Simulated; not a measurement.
# Timings for GeI3: PBE, CCSD(T) and more

GeI3 has 4 atoms, and is taken here with a charge of −1 and with spin multiplicity 1. A run at the CCSD(T)/def2-SVPD level (143 basis functions) took 41 s, on 4 threads of an Arm Neoverse V2, building on an earlier run. Every run below took under a minute.

Neighbour distances: Ge–I 2.70 Å. Single points, computed with an electronic-structure code. Settings: no search from other starts. Hardware for each run: 4 threads of an Arm Neoverse V2.

| Method | Basis | Energy (hartree) | Correlation energy (hartree) | HOMO–LUMO gap (eV) | Wall time | Notes |
| --- | --- | --- | --- | --- | --- | --- |
| PBE-D4 | def2-SVPD (143 functions) | −2969.75251 | – | 3.14 | 1.4 s | core potential; started from an earlier run |
| r²SCAN-D4 | def2-TZVPD (231 functions) | −2970.71560 | – | 3.50 | 5.5 s | core potential; started from an earlier run |
| HF | STO-3G (99 functions) | −22603.93732 | – | 11.92 | 0.95 s |  |
| HSE06-D4 | def2-TZVPD (231 functions) | −2970.15763 | – | 3.91 | 5.0 s | core potential; started from an earlier run |
| PBE0-D4 | def2-SVPD (143 functions) | −2969.87799 | – | 4.64 | 2.7 s | core potential; started from an earlier run |
| PBE-QIDH | def2-TZVPD (231 functions) | −2969.36435 | – | – | 8.0 s | 21 frozen orbitals; core potential; started from an earlier run |
| RPA@PBE | def2-SVPD (143 functions) | −2966.13607 | −0.89914 | – | 3.8 s | 21 frozen orbitals; core potential; started from an earlier run |
| CCSD(T) | def2-SVPD (143 functions) | −2965.92514 | −0.64035 | – | 41 s | 21 frozen orbitals; core potential; started from an earlier run |

No ratio to PBE-D4/def2-SVPD is drawn for the higher levels, because of different settings or a start from an earlier run.

The CCSD(T)/def2-SVPD run was launched with `dft run in.yaml --threads 4 --pin off --events-out ev --progress --plain --max-ram 3916MiB`.

Each time is the wall time of a single run on a host shared with other jobs, which makes it rough. The times of the program are those of a development build of December 2026. Results belong to these settings; their convergence is not shown here.
